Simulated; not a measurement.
How long does HSE06 take for Ga49O71?

The system is a supercell of composition Ga49O71 with a charge of −1 per cell. A run at the HSE06 level (120 atoms, 1×1×1 shifted k mesh) needed 55 s, on one NVIDIA GB200 GPU and 8 threads of an Arm Neoverse V2. Every run below took under a minute.

Cell: 120 atoms, edges of 12.277, 9.142 and 11.621 Å, angles of 90°, 103.7° and 90°, 10.56 Å³ per atom. Single point with forces, populations and analysis of states, computed with an electronic-structure code. Settings: plane waves to 420 eV with PAW; a 1×1×1 shifted k mesh; no spin polarisation; symmetry off. HSE06 took 55 s on one NVIDIA GB200 GPU and 8 threads of an Arm Neoverse V2. Result: gap 1.51 eV, largest force 0.304 eV/Å.

Starting cell: 120 atoms, edges of 12.277, 9.142 and 11.621 Å, angles of 90°, 103.7° and 90°, 10.56 Å³ per atom. Its atoms' positions may differ from those above. Relaxation of the atoms, run with an electronic-structure code. Further output: populations. Settings: plane waves to 420 eV with PAW; a 1×1×1 shifted k mesh; no spin polarisation; symmetry off. PBEsol took 12 s on one NVIDIA GB200 GPU and 8 threads of an Arm Neoverse V2. Result: gap 0.60 eV.

The HSE06 run was launched with:
    dft run in.yaml --threads 8 --pin off --max-ram 118750MiB --runs-dir r --events-out ev --progress --plain --backend cuda --devices 0, --max-vram 170GiB

Times are wall-clock times, each measured once on a shared host, where other jobs can slow it. Other jobs may have used the GPU too. The program was a development build of December 2026, and later builds may differ in speed. Gaps lie between the cell's highest filled and lowest empty level on the k mesh. The results hold for the settings shown, and need not be converged.
